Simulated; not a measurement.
# Timings for Co2TlSe2: PBE and r²SCAN

The system is a crystal of composition Co2TlSe2. A run at the r²SCAN level (5 atoms, 8×8×8 k mesh) took 32 s, on 2 threads of an Arm Neoverse V2. Every run below took under a minute.

Cell: 5 atoms, space group I4/mmm, edges of 7.246 Å, angles of 149.3°, 149.3° and 43.9°, 19.73 Å³ per atom. Single points with forces and stress, run with an electronic-structure code. Each run used 2 threads of an Arm Neoverse V2.
- PBE (plane waves to 420 eV with PAW; 10×10×10 mesh; spin-polarised): 44 s; no gap, pressure −0.7 GPa, largest force 0.734 eV/Å, net moment 1.94 μB
- r²SCAN (plane waves to 500 eV with PAW (an earlier set); 8×8×8 mesh; no spin polarisation): 32 s; no gap, pressure −4.0 GPa, largest force 1.000 eV/Å

No ratio is drawn from the two times, since the runs differ in settings. The forces show that the atoms are well away from equilibrium.

The r²SCAN run was launched with `dft run input.yaml --threads 2 --pin off --max-ram 5632MiB --backend cpu --events-out ev --progress --plain --runs-dir out`.

Times are wall-clock times, each measured once on a shared host, where other jobs can slow it. The program was a development build of December 2026, and later builds may differ in speed. With spin, its times can include a search for a lower state. Results belong to these settings; their convergence is not shown here.
